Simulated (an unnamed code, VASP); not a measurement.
The cost of calculations on GdIr2

The system is a crystal of composition GdIr2. A run at the HSE06 level (6 atoms, 2×2×2 k mesh) finished in 60 min in VASP, with 1 MPI rank on an Intel Xeon Platinum 8375C (Ice Lake).

Starting cell: 6 atoms, space group Fd-3m, edges of 5.384 Å, angles of 60°, 18.39 Å³ per atom. Relaxation of cell and atoms, run with the unnamed code. Further output: populations. Settings: plane waves to 420 eV with PAW; an 8×8×8 k mesh; spin-polarised; PBE. Result: relaxed volume 18.35 Å³/atom, no gap, net moment 14.05 μB.

Another cell: 6 atoms, space group Fd-3m, edges of 5.475 Å, angles of 60°, 19.35 Å³ per atom. Single point with populations, computed with VASP 6.6.1. Settings: plane waves to 520 eV with PAW (Gd, Ir); a 2×2×2 k mesh; spin-polarised. HSE06 took 60 min with 1 MPI rank on an Intel Xeon Platinum 8375C (Ice Lake). Result: no gap, pressure −13.0 GPa, net moment 13.51 μB.

The time of HSE06 includes a first step with PBE, which took 3.6 min.

Each step of the HSE06 run was launched with:
    mpirun -np 1 vasp_std > vasp.out

Each time is the wall time of a single run on a shared host, where other jobs can slow it. The 2×2×2 mesh is coarse, and a denser one would cost more. Results belong to these settings; their convergence is not shown here.
